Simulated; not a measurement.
What PBE and RPA@PBE cost for Ge2Br3

Ge2Br3 has 5 atoms, and is taken here as neutral and with spin multiplicity 2. A run at the RPA@PBE/def2-TZVP level (240 basis functions) finished in 24 s, on 4 threads of an Arm Neoverse N1, building on an earlier run. Every run below took under a minute.

Neighbour distances: Ge–Br 2.34 to 2.56 Å. Single points, run with an electronic-structure code. Settings: def2-TZVP (240 functions); unrestricted; no search from other starts; started from an earlier run. Hardware for each run: 4 threads of an Arm Neoverse N1.

Method     Energy (hartree)  Correlation energy (hartree)  Dipole (D)  Wall time  Notes
PBE-D4     −11874.82357      –                             1.66        14 s       also forces
r²SCAN-D4  −11876.52635      –                             –           29 s
LC-ωPBE    −11874.91978      –                             –           36 s
PBE0-D4    −11875.17679      –                             –           32 s
MP2        −11869.34593      −1.26376                      –           53 s       45 frozen orbitals
RPA@PBE    −11869.87860      −1.90723                      –           24 s       45 frozen orbitals

No ratio to PBE-D4 is drawn for the higher levels, since the runs differ in settings.

The RPA@PBE run was launched with:
    dft run in.yaml --threads 4 --pin off --events-out ev --progress --plain --max-ram 4787MiB

Times are wall-clock times, each measured once on a host shared with other jobs, which makes it rough. The program was a development build of December 2026, and later builds may differ in speed. Results belong to these settings; their convergence is not shown here.
